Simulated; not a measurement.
# How long does r²SCAN50 take for HfBr3Cl?

HfBr3Cl has 5 atoms, and is taken here with a charge of +1 and with spin multiplicity 2. A run at the r²SCAN50/def2-SVP level (146 basis functions) took 2.5 min, on 4 threads of an Arm Neoverse V1. Every run below took under five minutes.

Neighbour distances: Hf–Br 2.47 Å, Hf–Cl 2.31 Å. Single points, computed with an electronic-structure code. Settings: core potential. Each one ran with 4 threads of an Arm Neoverse V1.

| Method | Basis | Energy (hartree) | Wall time | Notes |
| --- | --- | --- | --- | --- |
| LDA | def2-TZVPP (242 functions) | −8218.38558 | 49 s | unrestricted |
| r²SCAN50 | def2-SVP (146 functions) | −8229.36969 | 2.5 min | restricted open-shell; also forces |

No ratio is drawn from the two times, since the runs differ in settings.

The r²SCAN50/def2-SVP run was launched with `dft run in.yaml --threads 4 --pin off --events-out ev --progress --plain --max-ram 11315MiB`.

Times are wall-clock times, each measured once on a host shared with other jobs, which makes it rough. The program was a development build of December 2026, and later builds may differ in speed. Unless noted, its times include a search for a lower state from other starts. The results hold for the settings shown, and need not be converged.
